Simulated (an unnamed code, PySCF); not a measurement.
# The cost of calculations on C6H6FN

C6H6FN (SMILES Cc1ccc(F)cn1) has 14 atoms, and is taken here as neutral and with spin multiplicity 1.

Neighbour distances: C–F 1.35 Å, C–N 1.32 to 1.33 Å, C–C 1.38 to 1.50 Å, C–H 1.08 to 1.09 Å. Single points, run with the unnamed code. Each run used 2 threads of an Intel Xeon at 2.7 GHz.
- r²SCAN-D4 (def2-SVP, 142 functions; no search from other starts): 2.2 s; energy −386.34306 hartree, HOMO–LUMO gap 4.53 eV
- HF (STO-3G, 46 functions): 0.36 s; energy −379.67858 hartree

No ratio is drawn from the two times, since the runs differ in settings.

Neighbour distances: C–F 1.35 Å, C–N 1.32 to 1.33 Å, C–C 1.38 to 1.50 Å, C–H 1.08 to 1.09 Å. TDDFT calculation with polarisability, run with PySCF 2.14.0 (with in-house routines). Settings: Sadlej pVTZ (246 functions); density fitting; BHandHLYP (6 singlets and 5 triplets). Result: lowest singlet excitation 5.39 eV, HOMO–LUMO gap 8.11 eV.

The r²SCAN-D4/def2-SVP run was launched with `dft run input.yaml --threads 2 --pin off --max-ram 5220MiB --events-out events.jsonl --progress --plain --runs-dir runs`.

Each time is the wall time of a single run on a host shared with other jobs, which makes it rough. The times of the unnamed code are those of a development build of December 2026. Unless noted, its times include a search for a lower state from other starts. The results hold for the settings shown, and need not be converged.
